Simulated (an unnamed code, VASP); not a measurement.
# How long does r²SCAN take for TaAgO3?

The system is a crystal of composition TaAgO3. A relaxation of cell and atoms at the r²SCAN+rVV10 level (5 atoms, 8×8×8 k mesh) took 56 s in the unnamed code, on 2 threads of an Intel Xeon 6975P-C (Granite Rapids).

Starting cell: 5 atoms, space group R3m, edges of 6.315 Å, angles of 31.6°, 12.28 Å³ per atom. Relaxation of cell and atoms, run with the unnamed code. Further output: fields on a grid. Settings: plane waves to 500 eV with PAW; an 8×8×8 k mesh; no spin polarisation. r²SCAN+rVV10 took 56 s on 2 threads of an Intel Xeon 6975P-C (Granite Rapids). Result: relaxed volume 12.33 Å³/atom, gap 2.07 eV.

The cell is the same as at the start above. Single point with forces and stress, computed with VASP 6.6.1. Settings: plane waves to 600 eV with PAW (Ag, O, Ta_pv); an 8×8×8 k mesh; no spin polarisation; PBEsol. Result: gap 1.59 eV, pressure 0.6 GPa, largest force 0.218 eV/Å.

The r²SCAN+rVV10 run was launched with `dft run input.yaml --threads 2 --pin off --max-ram 2211MiB --backend cpu --events-out ev --progress --plain --runs-dir out`.

Times are wall-clock times, each measured once on a shared host, where other jobs can slow it. The times of the unnamed code are those of a development build of December 2026. Gaps are read on the k mesh, which can miss the band edges. Results belong to these settings; their convergence is not shown here.
